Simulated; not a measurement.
# The cost of calculations on C2H2BO

C2H2BO has 6 atoms, and is taken here with a charge of +1 and with spin multiplicity 1. A run at the CCSD(T)/def2-TZVPP level (152 basis functions) took 15 s, on 2 threads of an Arm Neoverse V1. Every run below took under a minute.

Neighbour distances include: C–O 1.29 Å, B–O 1.22 Å, C–C 1.19 Å, C–H 1.07 Å. Single points, run with an electronic-structure code. Settings: def2-TZVPP (152 functions). Each one ran with 2 threads of an Arm Neoverse V1.
- PBE-D4: 1.1 s; energy −176.92983 hartree
- r²SCAN-D4: 2.1 s; energy −177.04146 hartree
- B3LYP-D4: 1.6 s; energy −177.15992 hartree
- PBE0-D4: 1.4 s; energy −176.93237 hartree, HOMO–LUMO gap 6.34 eV
- ωB97M-V: 4.7 s; energy −177.08701 hartree
- CCSD(T) (4 frozen orbitals): 15 s; energy −176.77630 hartree, correlation energy −0.63360 hartree

At the same numerical settings on the same kind of machine, r²SCAN-D4 took about 1.9 times as long as PBE-D4, ωB97M-V about 4.1 times and CCSD(T) about 13 times.

The CCSD(T) run was launched with `dft run in.yaml --threads 2 --pin off --events-out ev --progress --plain --max-ram 4352MiB`.

Times are wall-clock times, each measured once on a host shared with other jobs, which makes it rough. The program was a development build of December 2026, and later builds may differ in speed. Unless noted, its times include a search for a lower state from other starts. Results belong to these settings; their convergence is not shown here.
